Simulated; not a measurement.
# What HF and r²SCAN cost for Si2H3O

Si2H3O (SMILES O[SiH2][Si]) has 6 atoms, and is taken here as neutral and with spin multiplicity 2. A run at the r²SCAN-D4/def2-SVP level (65 basis functions) took 7.2 s, on 1 thread of an Intel Xeon at 2.5 GHz (Skylake/Cascade Lake). Every run below took under ten seconds.

Neighbour distances: Si–Si 2.27 Å, Si–O 1.67 Å, Si–H 1.49 Å, O–H 0.95 Å. Single points, computed with an electronic-structure code. Settings: unrestricted. Each one ran with 1 thread of an Intel Xeon at 2.5 GHz (Skylake/Cascade Lake).

| Method | Basis | Energy (hartree) | Wall time | Notes |
| --- | --- | --- | --- | --- |
| r²SCAN-D4 | def2-SVP (65 functions) | −655.60190 | 7.2 s | no search from other starts |
| HF | STO-3G (26 functions) | −646.68777 | 2.0 s |  |

No ratio is drawn from the two times, since the runs differ in settings. A busy host probably lengthened the run of HF/STO-3G.

The r²SCAN-D4/def2-SVP run was launched with `dft run input.yaml --threads 1 --pin off --max-ram 2610MiB --events-out events.jsonl --progress --plain --runs-dir runs`.

Each time is the wall time of a single run on a host shared with other jobs, which makes it rough. The times of the program are those of a development build of December 2026. Unless noted, its times include a search for a lower state from other starts. The results hold for the settings shown, and need not be converged.
